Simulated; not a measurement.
# The cost of calculations on Rb2Hf2O5

The system is a crystal of composition Rb2Hf2O5. A relaxation of cell and atoms at the r²SCAN level (9 atoms, 8×8×4 k mesh) finished in 4.0 min, on 1 thread of an Intel Xeon Platinum 8259CL (Cascade Lake). Every run below took under five minutes.

Starting cell: 9 atoms, space group P4/mmm, edges of 4.076, 4.076 and 9.133 Å, angles of 90°, 16.86 Å³ per atom. Relaxations of cell and atoms, run with an electronic-structure code. Settings: an 8×8×4 k mesh; no spin polarisation.
- PBE (plane waves to 420 eV with PAW): 1.7 min on 1 thread of an Arm Neoverse V1; relaxed volume 16.91 Å³/atom, gap 2.00 eV
- r²SCAN (plane waves to 500 eV with PAW): 4.0 min on 1 thread of an Intel Xeon Platinum 8259CL (Cascade Lake); relaxed volume 16.41 Å³/atom, gap 2.25 eV

No cost ratio is given, since the runs differ in hardware and settings.

The r²SCAN run was launched with `dft run input.yaml --threads 1 --pin off --max-ram 2560MiB --backend cpu --events-out ev --progress --plain --runs-dir out`.

Each time is the wall time of a single run on a host shared with other jobs, which makes it rough. The times of the program are those of a development build of December 2026. Gaps are read on the k mesh, which can miss the band edges. The results hold for the settings shown, and need not be converged.
